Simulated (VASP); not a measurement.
# Ti6Co6: results and run times by method

The system is a slab of composition Ti6Co6. A run at the r²SCAN level (12 atoms, 10×8×1 k mesh) finished in 2.6 h in VASP, with 1 MPI rank on an AMD EPYC (Zen 5).

Cell: 12 atoms, edges of 2.933, 4.148 and 24.371 Å, angles of 90°. Single point with forces and stress, run with VASP 6.6.1. Settings: plane waves to 520 eV with PAW (Co, Ti_sv); a 14×10×1 k mesh; no spin polarisation. PBE-D3(BJ) took 39 min with 1 MPI rank on an Intel Xeon (Emerald Rapids). Result: no gap, largest force 0.039 eV/Å.

Another structure of this composition: 12 atoms, edges of 4.172, 5.110 and 20.022 Å, angles of 90°. Single point with forces and stress, computed with VASP 6.6.1. Settings: plane waves to 580 eV with PAW (Co, Ti_sv); a 10×8×1 k mesh; no spin polarisation. r²SCAN took 2.6 h with 1 MPI rank on an AMD EPYC (Zen 5). Result: no gap, largest force 0.105 eV/Å.

The time of r²SCAN includes a first step with PBE, which took 39 min.

Each step of the r²SCAN run was launched with `mpirun -np 1 vasp_std > vasp.out`.

Times are wall-clock times, each measured once on a shared host, where other jobs can slow it. The results hold for the settings shown, and need not be converged.
